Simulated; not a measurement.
# How long does CCSD(T) take for C3H6BFO2?

C3H6BFO2 (SMILES CB(F)OC(C)=O) has 13 atoms, and is taken here as neutral and with spin multiplicity 1. A run at the CCSD(T)/def2-TZVPP level (301 basis functions) finished in 5.5 s, on one NVIDIA H100 GPU and 2 threads of an AMD EPYC 7R13 (Zen 3). Every run below took under ten seconds.

Neighbour distances include: B–F 1.33 Å, C–O 1.19 to 1.36 Å, B–O 1.38 Å, C–C 1.49 Å. Single points, run with an electronic-structure code. Hardware for each run: one NVIDIA H100 GPU and 2 threads of an AMD EPYC 7R13 (Zen 3).

| Method | Basis | Energy (hartree) | Correlation energy (hartree) | HOMO–LUMO gap (eV) | Dipole (D) | Wall time | Notes |
| --- | --- | --- | --- | --- | --- | --- | --- |
| PBE-D4 | def2-TZVPP (301 functions) | −392.93038 | – | 4.99 | 1.60 | 2.5 s | also forces |
| r²SCAN-D4 | def2-TZVPP (301 functions) | −393.17752 | – | 5.64 | 1.66 | 3.3 s | also forces |
| PBE0-D4 | def2-TZVPP (301 functions) | −392.94797 | – | 7.83 | – | 2.6 s |  |
| ωB97M-V | def2-TZVPP (301 functions) | −393.24392 | – | 12.51 | 1.70 | 4.4 s | also forces |
| ωB97X-V | def2-TZVPP (301 functions) | −393.25181 | – | 12.69 | – | 3.3 s |  |
| B2PLYP | def2-TZVPP (301 functions) | −393.09588 | – | – | – | 3.5 s | 7 frozen orbitals |
| MP2 | def2-QZVPP (579 functions) | −392.67869 | −1.40026 | – | – | 3.6 s | 7 frozen orbitals |
| CCSD(T) | def2-TZVPP (301 functions) | −392.64390 | −1.38325 | – | – | 5.5 s | 7 frozen orbitals |

No ratio to PBE-D4/def2-TZVPP is drawn for the higher levels, because of different settings or a GPU on a shared host. A busy host probably lengthened these runs.

The CCSD(T)/def2-TZVPP run was launched with `dft run in.yaml --threads 2 --pin off --events-out ev --progress --plain --max-ram 22528MiB --backend cuda --devices 0, --max-vram 18GiB`.

Each time is the wall time of a single run on a host shared with other jobs, which makes it rough. Other jobs may have used the GPU too. The program was a development build of December 2026, and later builds may differ in speed. Unless noted, its times include a search for a lower state from other starts. Results belong to these settings; their convergence is not shown here.
